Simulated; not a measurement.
# What PBE and CCSD(T) cost for C2H3Si2

C2H3Si2 has 7 atoms, and is taken here with a charge of −1 and with spin multiplicity 1. A run at the CCSD(T)/def2-TZVPPD level (221 basis functions) needed 79 s, on 2 threads of an Arm Neoverse V1. Every run below took under five minutes.

Neighbour distances: Si–Si 2.20 Å, Si–C 1.79 to 1.82 Å, Si–H 1.51 Å, C–H 1.09 Å. Single points, run with an electronic-structure code. Settings: def2-TZVPPD (221 functions). Hardware for each run: 2 threads of an Arm Neoverse V1.

| Method | Energy (hartree) | Correlation energy (hartree) | HOMO–LUMO gap (eV) | Wall time | Notes |
| --- | --- | --- | --- | --- | --- |
| PBE-D4 | −656.51496 | – | – | 3.9 s |  |
| r²SCAN-D4 | −656.80497 | – | – | 7.5 s |  |
| B3LYP-D4 | −656.94928 | – | – | 4.7 s |  |
| PBE0-D4 | −656.56535 | – | 2.71 | 4.5 s |  |
| ωB97M-V | −656.82541 | – | – | 16 s |  |
| CCSD(T) | −655.83134 | −0.63605 | – | 79 s | 12 frozen orbitals |

With matching settings and hardware, r²SCAN-D4 took about 1.9 times as long as PBE-D4, ωB97M-V about 4.0 times and CCSD(T) about 20 times. The highest filled level lies above zero in at least one run, where the extra charge is then held only by the finite basis.

The CCSD(T) run was launched with `dft run in.yaml --threads 2 --pin off --events-out ev --progress --plain --max-ram 4352MiB`.

Times are wall-clock times, each measured once on a shared host, where other jobs can slow it. The times of the program are those of a development build of December 2026. Unless noted, its times include a search for a lower state from other starts. The results hold for the settings shown, and need not be converged.
